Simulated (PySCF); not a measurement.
The cost of calculations on Si2P2H7F

Si2P2H7F (SMILES F[SiH2]P[SiH2]P) has 12 atoms, and is taken here as neutral and with spin multiplicity 1. A run at the MP2/def2-SVP level (121 basis functions) finished in 72 s in PySCF, on 1 thread of an Intel Xeon at 2.5 GHz (Skylake/Cascade Lake). Every run below took under five minutes.

Neighbour distances: Si–P 2.23 to 2.24 Å, Si–F 1.62 Å, P–H 1.38 to 1.39 Å, Si–H 1.45 to 1.47 Å. Single points with forces, computed with PySCF 2.14.0. Hardware for each run: 1 thread of an Intel Xeon at 2.5 GHz (Skylake/Cascade Lake).

Method  Basis                     Energy (hartree)  Correlation energy (hartree)  HOMO–LUMO gap (eV)  Dipole (D)  Wall time  Notes
BLYP    def2-SVP (121 functions)  −1365.27567       –                             5.32                0.25        2.0 min
r²SCAN  6-31+G* (120 functions)   −1365.58526       –                             5.63                0.47        4.0 min
HF      def2-SVP (121 functions)  −1362.44502       –                             13.21               0.37        42 s
B3LYP   6-31G* (105 functions)    −1365.80673       –                             6.81                0.53        2.1 min    Cartesian functions
PBE0    def2-SVP (121 functions)  −1364.72723       –                             7.27                0.42        2.0 min
ωB97X   def2-SVP (121 functions)  −1365.28951       –                             11.61               0.48        2.8 min
MP2     def2-SVP (121 functions)  −1363.06827       −0.62326                      –                   –           72 s       21 frozen orbitals

On like hardware and at like settings, PBE0/def2-SVP took about as long as BLYP/def2-SVP, and MP2/def2-SVP about 0.60 times as long. A ratio under one can come from fewer iterations or a quieter host. No ratio to BLYP/def2-SVP is drawn for r²SCAN/6-31+G* or B3LYP/6-31G*, since the runs differ in settings.

The MP2/def2-SVP run was launched with:
    OMP_NUM_THREADS=1 python input.py

Times are wall-clock times, each measured once on a shared host, where other jobs can slow it. The results hold for the settings shown, and need not be converged.
